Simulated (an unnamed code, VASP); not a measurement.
# How long does r²SCAN take for CaCuI3?

The system is a crystal of composition CaCuI3. A relaxation of cell and atoms at the r²SCAN+rVV10 level (5 atoms, 4×4×4 k mesh) took 96 s in the unnamed code, on 2 threads of an Intel Xeon at 2.5 GHz (Skylake/Cascade Lake).

Starting cell: 5 atoms, space group Pm-3m, edges of 5.371 Å, angles of 90°, 30.99 Å³ per atom. Relaxation of cell and atoms, computed with the unnamed code. Further output: fields on a grid. Settings: plane waves to 500 eV with PAW; a 4×4×4 k mesh; no spin polarisation. r²SCAN+rVV10 took 96 s on 2 threads of an Intel Xeon at 2.5 GHz (Skylake/Cascade Lake). Result: relaxed volume 32.35 Å³/atom, no gap.

The cell is the same as at the start above. Single point, computed with VASP 6.6.1. Settings: plane waves to 600 eV with PAW (Ca_sv, Cu, I); a 4×4×4 k mesh; no spin polarisation; PBEsol with 1 MPI rank on an Intel Xeon. Result: no gap, pressure 0.1 GPa.

The r²SCAN+rVV10 run was launched with `dft run input.yaml --threads 2 --pin off --max-ram 2211MiB --backend cpu --events-out ev --progress --plain --runs-dir out`.

Times are wall-clock times, each measured once on a shared host, where other jobs can slow it. The times of the unnamed code are those of a development build of December 2026. The results hold for the settings shown, and need not be converged.
